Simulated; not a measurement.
# Timings for LiSiNH2Te: r²SCAN and PBE0

LiSiNH2Te has 6 atoms, and is taken here as neutral and with spin multiplicity 3, which need not be its ground state. A run at the PBE0/def2-TZVPD level (174 basis functions) finished in 19 s, on 1 thread of an Arm Neoverse V2. Every run below took under a minute.

Neighbour distances include: Si–Te 2.41 Å, Li–Te 2.80 Å, Si–N 1.67 Å, Li–Si 2.60 Å. Single point, computed with an electronic-structure code. Settings: def2-TZVPD (174 functions); unrestricted; core potential. PBE0 took 19 s on 1 thread of an Arm Neoverse V2. Result: energy −620.82492 hartree.

Another geometry was used too. Neighbour distances include: Si–Te 2.39 Å, Li–Te 2.70 Å, Si–N 1.65 Å, Li–Si 2.65 Å. Single point, run with an electronic-structure code. Settings: def2-SVP (77 functions); unrestricted; no search from other starts; core potential. r²SCAN-D4 took 4.5 s on 1 thread of an Arm Neoverse V2. Result: energy −620.87936 hartree.

The PBE0/def2-TZVPD run was launched with `dft run input.yaml --threads 1 --pin off --max-ram 2610MiB --events-out events.jsonl --progress --plain --runs-dir runs`.

Each time is the wall time of a single run on a shared host, where other jobs can slow it. The times of the program are those of a development build of December 2026. Unless noted, its times include a search for a lower state from other starts. The results hold for the settings shown, and need not be converged.
